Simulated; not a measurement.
# Ti4O4: results and run times by method

Ti4O4 has 8 atoms, and is taken here with a charge of +1 and with spin multiplicity 2. A run at the PBE0-D4/def2-TZVP level (304 basis functions) finished in 4.1 min, on 4 threads of an Arm Neoverse V2.

Neighbour distances: Ti–Ti 2.60 to 2.61 Å, Ti–O 1.81 to 1.96 Å. Single points, run with an electronic-structure code. Settings: def2-TZVP (304 functions); unrestricted; no search from other starts. Hardware for each run: 4 threads of an Arm Neoverse V2.

| Method | Energy (hartree) | Wall time | Notes |
| --- | --- | --- | --- |
| PBE-D4 | −3697.92057 | 58 s | started from an earlier run |
| r²SCAN-D4 | −3698.80489 | 2.8 min | started from an earlier run |
| PBE0-D4 | −3697.87770 | 4.1 min |  |

No ratio to PBE-D4 is drawn for r²SCAN-D4 or PBE0-D4, because of different settings or a start from an earlier run. ⟨S²⟩ of the unrestricted determinant reaches 1.57, against 0.75 for a pure spin state.

The PBE0-D4 run was launched with `dft run in.yaml --threads 4 --pin off --events-out ev --progress --plain --max-ram 6963MiB`.

Times are wall-clock times, each measured once on a shared host, where other jobs can slow it. The times of the program are those of a development build of December 2026. Results belong to these settings; their convergence is not shown here.
